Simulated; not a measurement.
# Mg3Zn at 3 levels of theory: results, times and hardware

Mg3Zn has 4 atoms, and is taken here as neutral and with spin multiplicity 3, which need not be its ground state. A run at the PBE0/def2-TZVP level (144 basis functions) needed 6.5 s, on 4 threads of an Arm Neoverse V1. Every run below took under a minute.

Neighbour distances: Mg–Zn 2.94 to 3.12 Å, Mg–Mg 3.14 Å. Single points, run with an electronic-structure code. Settings: def2-TZVP (144 functions); unrestricted; no search from other starts. Each one ran with 4 threads of an Arm Neoverse V1.
- PBE (started from an earlier run): 3.1 s; energy −2378.96271 hartree
- r²SCAN (started from an earlier run): 11 s; energy −2379.49110 hartree
- PBE0: 6.5 s; energy −2379.02577 hartree

No ratio to PBE is drawn for r²SCAN or PBE0, because of different settings or a start from an earlier run.

The PBE0 run was launched with `dft run in.yaml --threads 4 --pin off --events-out ev --progress --plain --max-ram 3916MiB`.

Each time is the wall time of a single run on a host shared with other jobs, which makes it rough. The times of the program are those of a development build of December 2026. The results hold for the settings shown, and need not be converged.
